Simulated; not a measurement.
# Timings for C4H9AsCuN: PBE, CCSD(T) and more

C4H9AsCuN has 16 atoms, and is taken here as neutral and with spin multiplicity 1. A run at the CCSD(T)/def2-SVP level (178 basis functions) took 2.9 s, on one NVIDIA H100 GPU and 2 threads of an AMD EPYC 7R13 (Zen 3), building on an earlier run.

Neighbour distances include: Cu–As 2.28 Å, C–As 1.95 Å, Cu–C 1.85 Å, C–N 1.17 Å. Single points, run with an electronic-structure code. Settings: no search from other starts.

| Method | Basis | Energy (hartree) | Correlation energy (hartree) | HOMO–LUMO gap (eV) | Wall time | Hardware | Notes |
| --- | --- | --- | --- | --- | --- | --- | --- |
| PBE-D4 | def2-TZVP (302 functions) | −4088.27155 | – | 4.38 | 3.2 s | 1 × NVIDIA H100 + 2 threads, AMD EPYC 7R13 (Zen 3) | started from an earlier run |
| r²SCAN-D4 | def2-TZVP (302 functions) | −4088.97381 | – | 4.68 | 3.7 s | 1 × NVIDIA H100 + 2 threads, AMD EPYC 7R13 (Zen 3) | started from an earlier run |
| HF | def2-TZVP (302 functions) | −4084.40088 | – | 12.45 | 2.2 s | 1 × NVIDIA H100 + 2 threads, AMD EPYC 7R13 (Zen 3) | started from an earlier run |
| B3LYP-D4 | 6-31G (117 functions) | −4088.41586 | – | 5.20 | 5.5 s | 2 threads, AMD EPYC 7R13 (Zen 3) |  |
| LC-ωPBE | def2-TZVP (302 functions) | −4088.46631 | – | 11.59 | 3.3 s | 1 × NVIDIA H100 + 2 threads, AMD EPYC 7R13 (Zen 3) | started from an earlier run |
| ωB97M-V | def2-TZVP (302 functions) | −4088.79695 | – | 10.89 | 4.1 s | 1 × NVIDIA H100 + 2 threads, AMD EPYC 7R13 (Zen 3) | started from an earlier run |
| MP2 | def2-TZVP (302 functions) | −4085.99344 | −1.59252 | – | 2.4 s | 1 × NVIDIA H100 + 2 threads, AMD EPYC 7R13 (Zen 3) | 23 frozen orbitals; started from an earlier run |
| RPA@PBE | def2-TZVP (302 functions) | −4086.64313 | −2.35793 | – | 3.7 s | 1 × NVIDIA H100 + 2 threads, AMD EPYC 7R13 (Zen 3) | 23 frozen orbitals; started from an earlier run |
| CCSD(T) | def2-SVP (178 functions) | −4085.00169 | −1.35089 | – | 2.9 s | 1 × NVIDIA H100 + 2 threads, AMD EPYC 7R13 (Zen 3) | 23 frozen orbitals; started from an earlier run |

No ratio to PBE-D4/def2-TZVP is drawn for the higher levels, because of different hardware or settings or a start from an earlier run.

The CCSD(T)/def2-SVP run was launched with `dft run in.yaml --threads 2 --pin off --events-out ev --progress --plain --max-ram 22528MiB --backend cuda --devices 0, --max-vram 18GiB`.

Times are wall-clock times, each measured once on a host shared with other jobs, which makes it rough. Other jobs may have used the GPU too. The program was a development build of December 2026, and later builds may differ in speed. The results hold for the settings shown, and need not be converged.
